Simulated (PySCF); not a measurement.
# The cost of calculations on C8H8S

C8H8S (SMILES c1ccc2c(c1)CSC2) has 17 atoms, and is taken here as neutral and with spin multiplicity 1. A run at the B3LYP/def2-SVPD level (251 basis functions) finished in 63 s in PySCF, on 1 thread of an Intel Xeon at 2.5 GHz. Every run below took under five minutes.

Neighbour distances: C–S 1.83 Å, C–C 1.39 to 1.50 Å, C–H 1.09 to 1.10 Å. Single points, run with PySCF 2.14.0 (with in-house routines). Settings: density fitting. Each one ran with 1 thread of an Intel Xeon at 2.5 GHz.

| Method | Basis | Energy (hartree) | HOMO–LUMO gap (eV) | Dipole (D) | Wall time | Notes |
| --- | --- | --- | --- | --- | --- | --- |
| r²SCAN | pcseg-1 (170 functions) | −707.56273 | 4.00 | 1.81 | 84 s |  |
| B3LYP | def2-SVPD (251 functions) | −707.55776 | 5.44 | 2.09 | 63 s | continuum solvent, chloroform |

No cost ratio is given, since the runs differ in settings.

Each time is the wall time of a single run on a shared host, where other jobs can slow it. Results belong to these settings; their convergence is not shown here.
